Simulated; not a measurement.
# Timings for GaGeH3: PBE, CCSDTQ and more

GaGeH3 has 5 atoms, and is taken here as neutral and with spin multiplicity 1. A run at the CCSDTQ/cc-pVDZ level (69 basis functions) finished in 17 s, on one NVIDIA H100 GPU and 2 threads of an AMD EPYC 7R13 (Zen 3).

Neighbour distances: Ga–Ge 2.62 Å, Ge–H 1.55 Å. Single points, computed with an electronic-structure code. Settings: cc-pVDZ (69 functions).

| Method | Energy (hartree) | Correlation energy (hartree) | HOMO–LUMO gap (eV) | Wall time | Hardware | Notes |
| --- | --- | --- | --- | --- | --- | --- |
| PBE | −4002.95809 | – | 1.98 | 1.5 s | 1 thread, AMD EPYC 7R13 (Zen 3) |  |
| r²SCAN | −4003.53994 | – | – | 3.9 s | 1 thread, AMD EPYC 7R13 (Zen 3) |  |
| HF | −4000.27667 | – | – | 10 s | 1 thread, AMD EPYC 7R13 (Zen 3) | unrestricted |
| B3LYP | −4003.67684 | – | – | 2.4 s | 1 thread, AMD EPYC 7R13 (Zen 3) |  |
| PBE0 | −4003.05423 | – | 3.58 | 3.1 s | 1 thread, AMD EPYC 7R13 (Zen 3) |  |
| ωB97M-V | −4003.34133 | – | 7.19 | 7.5 s | 1 thread, AMD EPYC 7R13 (Zen 3) |  |
| B2PLYP | −4002.72984 | – | – | 3.2 s | 1 thread, AMD EPYC 7R13 (Zen 3) | 28 frozen orbitals |
| RPA@PBE | −4000.54790 | −0.30981 | – | 2.4 s | 1 thread, AMD EPYC 7R13 (Zen 3) | 28 frozen orbitals |
| CCSD(T) | −4000.46504 | −0.18837 | – | 4.7 s | 1 thread, AMD EPYC 7R13 (Zen 3) | 28 frozen orbitals |
| BCCD(T) | −4000.46506 | −0.18839 | – | 2.9 s | 1 thread, AMD EPYC 7R13 (Zen 3) | 28 frozen orbitals |
| CCSDT(Q) | −4000.46616 | −0.18949 | – | 11 s | 1 thread, AMD EPYC 7R13 (Zen 3) | 28 frozen orbitals |
| CCSDTQ | −4000.46619 | −0.18952 | – | 17 s | 1 × NVIDIA H100 + 2 threads, AMD EPYC 7R13 (Zen 3) | 28 frozen orbitals |

At the same numerical settings on the same kind of machine, B2PLYP took about 1.4 times as long as B3LYP, RPA@PBE about as long and CCSDT(Q) about 4.5 times. No ratio to B3LYP is drawn for CCSD(T), BCCD(T) or CCSDTQ, because of different hardware or possibly different loads on the hosts. CCSDTQ lies 1.15 millihartree below CCSD(T). A busy host probably lengthened the runs of CCSD(T) and CCSDTQ.

The CCSDTQ run was launched with `dft run in.yaml --threads 2 --pin off --events-out ev --progress --plain --max-ram 24576MiB --backend cuda --devices 0, --max-vram 18GiB`.

Each time is the wall time of a single run on a host shared with other jobs, which makes it rough. Other jobs may have used the GPU too. The program was a development build of December 2026, and later builds may differ in speed. Unless noted, its times include a search for a lower state from other starts. Results belong to these settings; their convergence is not shown here.
